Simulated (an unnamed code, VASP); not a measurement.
# H12SO8: results and run times by method

The system is a disordered cell of composition H12SO8. A run at the r²SCAN level (21 atoms, 1×1×1 k mesh) finished in 2.1 min in VASP, with 1 MPI rank on an Intel Xeon Platinum 8488C (Sapphire Rapids).

Starting cell: 21 atoms, edges of 5.879 Å, angles of 90°, 9.68 Å³ per atom. Relaxation of the atoms, run with the unnamed code. Settings: plane waves to 420 eV with PAW; a 1×1×1 k mesh; no spin polarisation; PBE-D3(BJ). Result: gap 3.65 eV.

Another structure of this composition: 21 atoms, edges of 6.333 Å, angles of 90°, 12.10 Å³ per atom. Single point with forces and stress, computed with VASP 6.6.1. Settings: plane waves to 520 eV with PAW (H, O, S); a 1×1×1 k mesh; no spin polarisation. r²SCAN took 2.1 min with 1 MPI rank on an Intel Xeon Platinum 8488C (Sapphire Rapids). Result: pressure −0.5 GPa, largest force 6.776 eV/Å.

The forces show that the atoms are well away from equilibrium. The time of r²SCAN includes a first step with PBE, which took 46 s.

Each step of the r²SCAN run was launched with `mpirun -np 1 vasp_gam > vasp.out`.

Times are wall-clock times, each measured once on a host shared with other jobs, which makes it rough. Gaps lie between the cell's highest filled and lowest empty level on the k mesh. The 1×1×1 mesh is coarse, and a denser one would cost more. Results belong to these settings; their convergence is not shown here.
